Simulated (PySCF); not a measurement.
# Timings for C3H5NO: PBE, B3LYP and more

C3H5NO (SMILES CCN=C=O) has 10 atoms, and is taken here as neutral and with spin multiplicity 1. An NMR calculation at the B3LYP/pcSseg-2 level (250 basis functions) finished in 21 s in PySCF, on 1 thread of an Arm Neoverse V2. Every run below took under a minute.

Neighbour distances: C–O 1.17 Å, C–N 1.20 to 1.43 Å, C–C 1.52 Å, C–H 1.10 Å. NMR calculations, run with PySCF 2.14.0 (with in-house routines). Settings: pcSseg-2 (250 functions); density fitting. Hardware for each run: 1 thread of an Arm Neoverse V2.
- KT3: 27 s; mean C shielding 121.8 ppm, mean H shielding 29.21 ppm, HOMO–LUMO gap 6.18 eV
- PBE: 28 s; mean C shielding 118.6 ppm, mean H shielding 29.08 ppm, HOMO–LUMO gap 6.20 eV
- B3LYP: 21 s; mean C shielding 117.1 ppm, mean H shielding 29.29 ppm, HOMO–LUMO gap 7.80 eV
- PBE0: 19 s; mean C shielding 122.2 ppm, mean H shielding 29.19 ppm, HOMO–LUMO gap 8.34 eV
- mPW1PW91: 19 s; mean C shielding 121.4 ppm, mean H shielding 29.24 ppm, HOMO–LUMO gap 8.34 eV

At the same numerical settings on the same kind of machine, PBE0 took about 0.71 times as long as PBE. A ratio under one can come from fewer iterations or a quieter host.

Each time is the wall time of a single run on a shared host, where other jobs can slow it. The results hold for the settings shown, and need not be converged.
